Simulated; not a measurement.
# How long does CCSD(T) take for SnS2?

SnS2 has 3 atoms, and is taken here as neutral and with spin multiplicity 5, which need not be its ground state. A run at the CCSD(T)/def2-TZVPP level (134 basis functions) finished in 12 s, on 4 threads of an Arm Neoverse V2, building on an earlier run.

Neighbour distances: Sn–S 2.68 Å, S–S 2.39 Å. Single points, run with an electronic-structure code. Settings: unrestricted; no search from other starts. Each run used 4 threads of an Arm Neoverse V2.

| Method | Basis | Energy (hartree) | Correlation energy (hartree) | Wall time | Notes |
| --- | --- | --- | --- | --- | --- |
| BLYP-D4 | def2-TZVP (124 functions) | −1010.58618 | – | 1.4 s | core potential; started from an earlier run |
| PBE-D4 | def2-TZVP (124 functions) | −1010.28337 | – | 1.4 s | core potential; started from an earlier run |
| r²SCAN-D4 | def2-TZVP (124 functions) | −1010.63999 | – | 7.5 s | core potential; started from an earlier run |
| HF | STO-3G (45 functions) | −6749.53815 | – | 0.55 s |  |
| CAM-B3LYP-D4 | def2-TZVP (124 functions) | −1010.60616 | – | 4.2 s | core potential; started from an earlier run |
| HSE06-D4 | def2-TZVP (124 functions) | −1010.32311 | – | 3.9 s | core potential; started from an earlier run |
| LC-ωPBE | def2-TZVP (124 functions) | −1010.38262 | – | 3.6 s | core potential; started from an earlier run |
| B2PLYP | def2-TZVP (124 functions) | −1010.13888 | – | 3.2 s | 14 frozen orbitals; core potential; started from an earlier run |
| MP2 | def2-TZVP (124 functions) | −1008.94015 | −0.56403 | 1.5 s | 14 frozen orbitals; core potential; started from an earlier run |
| RPA@PBE | def2-TZVP (124 functions) | −1009.25115 | −0.95826 | 2.3 s | 14 frozen orbitals; core potential; started from an earlier run |
| CCSD(T) | def2-TZVPP (134 functions) | −1009.00107 | −0.62485 | 12 s | 14 frozen orbitals; core potential; started from an earlier run |

No ratio to PBE-D4/def2-TZVP is drawn for the higher levels, because of different settings or a start from an earlier run.

The CCSD(T)/def2-TZVPP run was launched with `dft run in.yaml --threads 4 --pin off --events-out ev --progress --plain --max-ram 3916MiB`.

Each time is the wall time of a single run on a host shared with other jobs, which makes it rough. The times of the program are those of a development build of December 2026. The results hold for the settings shown, and need not be converged.
